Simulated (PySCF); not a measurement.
# The cost of calculations on C8H8BN3OS

C8H8BN3OS (SMILES NC(=S)N1N=Cc2ccccc2B1O) has 22 atoms, and is taken here as neutral and with spin multiplicity 1. An NMR calculation at the PBE0/pcSseg-1 level (285 basis functions) needed 1.9 min in PySCF, on 1 thread of an Arm Neoverse V1.

Neighbour distances include: C–S 1.65 Å, N–N 1.36 Å, C–N 1.29 to 1.42 Å, B–O 1.35 Å. NMR calculations, computed with PySCF 2.14.0 (with in-house routines). Settings: pcSseg-1 (285 functions); density fitting. Each one ran with 1 thread of an Arm Neoverse V1.
- B97-2: 81 s; mean C shielding 44.3 ppm, mean H shielding 24.09 ppm, HOMO–LUMO gap 3.64 eV
- PBE0 (also field gradients, a triplet excitation and fields on a grid): 1.9 min; mean C shielding 41.8 ppm, mean H shielding 23.92 ppm, HOMO–LUMO gap 3.92 eV

No cost ratio is given, since the runs differ in settings.

Each time is the wall time of a single run on a host shared with other jobs, which makes it rough. Results belong to these settings; their convergence is not shown here.
